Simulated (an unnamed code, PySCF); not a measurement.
CH7BN2: results and run times by method

CH7BN2 (SMILES CNBN) has 11 atoms, and is taken here as neutral and with spin multiplicity 1. A run at the CCSD(T)/def2-TZVPP level (222 basis functions) needed 2.1 min in the unnamed code, on 2 threads of an Arm Neoverse V1. Every run below took under five minutes.

Neighbour distances include: C–N 1.44 Å, B–N 1.41 Å, N–H 1.00 to 1.01 Å, C–H 1.09 to 1.10 Å. Single points, run with the unnamed code. Each one ran with 2 threads of an Arm Neoverse V1.

Method      Basis                       Energy (hartree)  Correlation energy (hartree)  HOMO–LUMO gap (eV)  Dipole (D)  Wall time  Notes
LDA         def2-TZVPP (222 functions)  −175.23531        –                             5.49                –           1.6 s
revPBE-D4   def2-TZVPP (222 functions)  −176.78189        –                             5.42                –           2.8 s
B97M-V      def2-TZVPP (222 functions)  −176.80974        –                             6.02                –           13 s
r²SCAN-D4   def2-TZVPP (222 functions)  −176.71313        –                             6.53                1.43        6.5 s      also forces
HSE06-D4    def2-TZVPP (222 functions)  −176.59802        –                             6.81                –           3.4 s
PBE0-D4     def2-TZVPP (222 functions)  −176.60875        –                             7.57                –           3.3 s
r²SCAN0-D4  def2-TZVPP (222 functions)  −176.69648        –                             8.31                –           5.5 s
B2PLYP      def2-TZVPP (222 functions)  −176.66659        –                             –                   –           6.5 s      4 frozen orbitals
MP2         def2-QZVPP (438 functions)  −176.43997        −0.75494                      –                   –           29 s       4 frozen orbitals
RPA@PBE     def2-TZVPP (222 functions)  −176.80602        −1.16868                      –                   –           7.5 s      4 frozen orbitals
CCSD(T)     def2-TZVPP (222 functions)  −176.44677        −0.77072                      –                   –           2.1 min    4 frozen orbitals

With matching settings and hardware, B2PLYP/def2-TZVPP took about 4.2 times as long as LDA/def2-TZVPP, RPA@PBE/def2-TZVPP about 4.8 times and CCSD(T)/def2-TZVPP about 82 times. No ratio to LDA/def2-TZVPP is drawn for r²SCAN-D4/def2-TZVPP or MP2/def2-QZVPP, since the runs differ in settings.

Another geometry was used too. Neighbour distances include: C–N 1.44 Å, B–N 1.40 Å, N–H 1.00 to 1.01 Å, C–H 1.09 to 1.10 Å. NMR calculations, computed with PySCF 2.14.0 (with in-house routines). Settings: density fitting. Each one ran with 1 thread of an Arm Neoverse V2.

Method  Basis                     Mean C shielding (ppm)  Mean H shielding (ppm)  HOMO–LUMO gap (eV)  Notes
PBE     6-31G* (70 functions)     157.8                   29.58                   6.23                continuum solvent, chloroform
WP04    pcSseg-1 (103 functions)  137.7                   29.46                   7.55

The CCSD(T)/def2-TZVPP run was launched with:
    dft run in.yaml --threads 2 --pin off --events-out ev --progress --plain --max-ram 4352MiB

Each time is the wall time of a single run on a shared host, where other jobs can slow it. The unnamed code was a development build of December 2026, and later builds may differ in speed. Unless noted, its times include a search for a lower state from other starts. Results belong to these settings; their convergence is not shown here.
